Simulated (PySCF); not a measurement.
The cost of calculations on C30H12

C30H12 (SMILES c1c#cc2ccccc2c#cc#cc2ccccc2c#cc#cc2ccccc2c#1) has 42 atoms, and is taken here as neutral and with spin multiplicity 1. An NMR calculation at the B3LYP/pcSseg-1 level (570 basis functions) needed 2.4 min in PySCF, on 2 threads of an Arm Neoverse N1.

Neighbour distances: C–C 1.21 to 1.41 Å, C–H 1.08 Å. NMR calculations, run with PySCF 2.14.0 (with in-house routines). Settings: pcSseg-1 (570 functions); density fitting. Each one ran with 2 threads of an Arm Neoverse N1.

Method  Mean C shielding (ppm)  Mean H shielding (ppm)  HOMO–LUMO gap (eV)  Wall time
B3LYP   64.8                    23.94                   3.55                2.4 min
PBE0    69.7                    23.68                   3.85                2.4 min

Times are wall-clock times, each measured once on a shared host, where other jobs can slow it. Results belong to these settings; their convergence is not shown here.
